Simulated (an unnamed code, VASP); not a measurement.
# RbLuS2: results and run times by method

The system is a crystal of composition RbLuS2.

Cell: 4 atoms, space group R-3m, edges of 7.974 Å, angles of 28.9°, 26.15 Å³ per atom. Single points with forces and stress, run with the unnamed code. Settings: no spin polarisation.

| Method | Basis | k mesh | Gap (eV) | Pressure (GPa) | Largest force (eV/Å) | Wall time | Hardware | Notes |
| --- | --- | --- | --- | --- | --- | --- | --- | --- |
| PBE | PAW, 420 eV | 8×8×8 | 2.29 | 0.9 | 0.068 | 4.9 s | 4 threads, Arm Neoverse V2 | also bands on a path and fields on a grid |
| r²SCAN | PAW, 500 eV | 6×6×6 | 2.67 | 0.0 | 0.000 | 7.2 s | 4 threads, Arm Neoverse N1 |  |
| HSE06 | PAW, 420 eV | 4×4×4 | 3.28 | 0.6 | 0.062 | 35 s | 1 × NVIDIA H100 + 2 threads, AMD EPYC 7R13 (Zen 3) | also bands on a path |
| HSE06 | PAW, 420 eV | 6×6×6 | 3.28 | 0.5 | 0.061 | 3.4 min | 4 threads, Arm Neoverse V2 | also bands on a path and fields on a grid |

No ratio to PBE is drawn for r²SCAN, HSE06 (GPU) or HSE06 (CPU), since the runs differ in hardware or settings.

The cell is the same as above. Single points, computed with VASP 6.6.1. Settings: a 4×4×4 k mesh; no spin polarisation.

| Method | Basis | Gap (eV) | Pressure (GPa) | Largest force (eV/Å) | Notes |
| --- | --- | --- | --- | --- | --- |
| PBE | PAW (Lu, Rb_sv, S), 600 eV | 2.27 | 1.1 | 0.092 | also forces, stress and fields on a grid |
| G₀W₀@PBEsol | PAW (Lu, Rb_sv_GW, S_GW), 500 eV | 3.72 | – | – | 53 bands; screening to 60 eV; PRECFOCK = Fast |

The 3.72 eV of G₀W₀@PBEsol is a quasiparticle gap; its starting point has 2.15 eV.

Starting cell: 4 atoms, space group R-3m, edges of 7.954 Å, angles of 29.1°, 26.25 Å³ per atom. Relaxations of cell and atoms, computed with the unnamed code. Further output: fields on a grid. Settings: a 9×9×9 k mesh; no spin polarisation. Hardware for each run: 1 thread of an Arm Neoverse N1.

| Method | Basis | Relaxed volume (Å³/atom) | Gap (eV) | Wall time |
| --- | --- | --- | --- | --- |
| PBEsol-D3(BJ) | PAW, 420 eV | 24.25 | 1.98 | 3.7 min |
| r²SCAN | PAW, 500 eV | 26.13 | 2.70 | 6.7 min |

No ratio is drawn from the two times, since the runs differ in settings.

Each step of the G₀W₀@PBEsol run was launched with `mpirun -np 1 vasp_std > vasp.out`.

Each time is the wall time of a single run on a shared host, where other jobs can slow it. Other jobs may have used the GPU too. The times of the unnamed code are those of a development build of December 2026. Gaps are read on the k mesh, which can miss the band edges. The results hold for the settings shown, and need not be converged.
